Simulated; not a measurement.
Timings for C4H4F4O: r²SCAN, CCSD(T) and more

C4H4F4O (SMILES CC(=O)C(F)C(F)(F)F) has 13 atoms, and is taken here as neutral and with spin multiplicity 1. A run at the CCSD(T)/def2-SVP level (146 basis functions) took 1.7 min, on 2 threads of an Arm Neoverse V2. Every run below took under five minutes.

Neighbour distances: C–F 1.33 to 1.36 Å, C–O 1.20 Å, C–C 1.50 to 1.53 Å, C–H 1.10 Å. Single points, computed with an electronic-structure code. Each one ran with 2 threads of an Arm Neoverse V2.

Method   Basis                       Energy (hartree)  Correlation energy (hartree)  HOMO–LUMO gap (eV)  Dipole (D)  Wall time  Notes
PBE0     def2-SVPD (227 functions)   −628.35972        –                             6.69                2.07        12 s       also forces
MP2      def2-TZVPP (335 functions)  −628.55161        −1.85988                      –                   –           18 s       9 frozen orbitals
CCSD(T)  def2-SVP (146 functions)    −627.44695        −1.51925                      –                   –           1.7 min    9 frozen orbitals

No ratio to PBE0/def2-SVPD is drawn for MP2/def2-TZVPP or CCSD(T)/def2-SVP, since the runs differ in settings.

Another geometry was used too. Neighbour distances: C–F 1.33 to 1.36 Å, C–O 1.19 Å, C–C 1.50 to 1.55 Å, C–H 1.09 to 1.10 Å. Single point, computed with an electronic-structure code. Settings: def2-SVP (146 functions); no search from other starts. r²SCAN-D4 took 3.6 s on 2 threads of an Arm Neoverse V2. Result: energy −628.65551 hartree, HOMO–LUMO gap 4.66 eV.

The CCSD(T)/def2-SVP run was launched with:
    dft run input.yaml --threads 2 --pin off --max-ram 5220MiB --events-out events.jsonl --progress --plain --runs-dir runs

Each time is the wall time of a single run on a shared host, where other jobs can slow it. The times of the program are those of a development build of December 2026. Unless noted, its times include a search for a lower state from other starts. The results hold for the settings shown, and need not be converged.
